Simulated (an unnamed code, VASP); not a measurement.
# Timings for KTaO3: PBE, HSE06 and more

The system is a crystal of composition KTaO3. A run at the HSE06 level (5 atoms, 4×4×4 k mesh) finished in 22 s in the unnamed code, on one NVIDIA H100 GPU and 2 threads of an AMD EPYC 7R13 (Zen 3).

Cell: 5 atoms, space group Pm-3m, edges of 3.990 Å, angles of 90°, 12.71 Å³ per atom. Single points with forces, stress and bands on a path, computed with the unnamed code. Settings: no spin polarisation.
- PBE (plane waves to 420 eV with PAW; 6×6×6 mesh; also fields on a grid): 1.7 s on 2 threads of an AMD EPYC 7R13 (Zen 3); gap 2.22 eV, pressure 5.1 GPa
- r²SCAN (plane waves to 500 eV with PAW; 6×6×6 mesh; also fields on a grid): 2.3 s on 2 threads of an AMD EPYC 7R13 (Zen 3); gap 2.63 eV, pressure 0.0 GPa
- HSE06 (plane waves to 420 eV with PAW; 4×4×4 mesh): 22 s on one NVIDIA H100 GPU and 2 threads of an AMD EPYC 7R13 (Zen 3); gap 3.57 eV, pressure −0.6 GPa
- PBE0 (plane waves to 420 eV with PAW; 4×4×4 mesh): 16 s on one NVIDIA H100 GPU and 2 threads of an AMD EPYC 7R13 (Zen 3); gap 4.32 eV, pressure −0.6 GPa

No ratio to PBE is drawn for r²SCAN, HSE06 or PBE0, since the runs differ in hardware or settings.

Starting cell: 5 atoms, space group Pm-3m, edges of 3.988 Å, angles of 90°, 12.69 Å³ per atom. Relaxations of cell and atoms, computed with VASP 6.6.1. Settings: plane waves to 600 eV with PAW (K_sv, O, Ta_pv); an 8×8×8 k mesh; no spin polarisation. Each one ran with 1 MPI rank on an Intel Xeon Platinum 8488C (Sapphire Rapids).
- PBE: relaxed volume 13.07 Å³/atom, gap 2.11 eV
- r²SCAN: relaxed volume 12.75 Å³/atom, gap 2.59 eV

The cell relaxes to 12.75 Å³ per atom with r²SCAN, against 13.07 with PBE.

The r²SCAN (VASP) run was launched with `mpirun -np 1 vasp_std > vasp.out`.

Each time is the wall time of a single run on a shared host, where other jobs can slow it. Other jobs may have used the GPU too. The unnamed code was a development build of December 2026, and later builds may differ in speed. Gaps are read on the k mesh, which can miss the band edges. The results hold for the settings shown, and need not be converged.
